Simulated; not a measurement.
# The cost of calculations on GaAlSiH2O

GaAlSiH2O has 6 atoms, and is taken here with a charge of +1 and with spin multiplicity 2. A run at the r²SCAN-D4/def2-SVP level (92 basis functions) needed 4.5 s, on 2 threads of an Arm Neoverse V2. Every run below took under ten seconds.

Neighbour distances include: Ga–Si 2.74 Å, Si–O 1.69 Å, Al–O 1.73 Å, Si–H 1.49 Å. Single points, computed with an electronic-structure code. Settings: unrestricted. Each one ran with 2 threads of an Arm Neoverse V2.

| Method | Basis | Energy (hartree) | Wall time | Notes |
| --- | --- | --- | --- | --- |
| r²SCAN-D4 | def2-SVP (92 functions) | −2532.38726 | 4.5 s | no search from other starts |
| HF | STO-3G (43 functions) | −2500.43210 | 8.1 s |  |

No cost ratio is given, since the runs differ in settings. ⟨S²⟩ of the unrestricted determinant reaches 1.81, against 0.75 for a pure spin state.

The r²SCAN-D4/def2-SVP run was launched with `dft run input.yaml --threads 2 --pin off --max-ram 4350MiB --events-out events.jsonl --progress --plain --runs-dir runs`.

Times are wall-clock times, each measured once on a host shared with other jobs, which makes it rough. The times of the program are those of a development build of December 2026. Unless noted, its times include a search for a lower state from other starts. The results hold for the settings shown, and need not be converged.
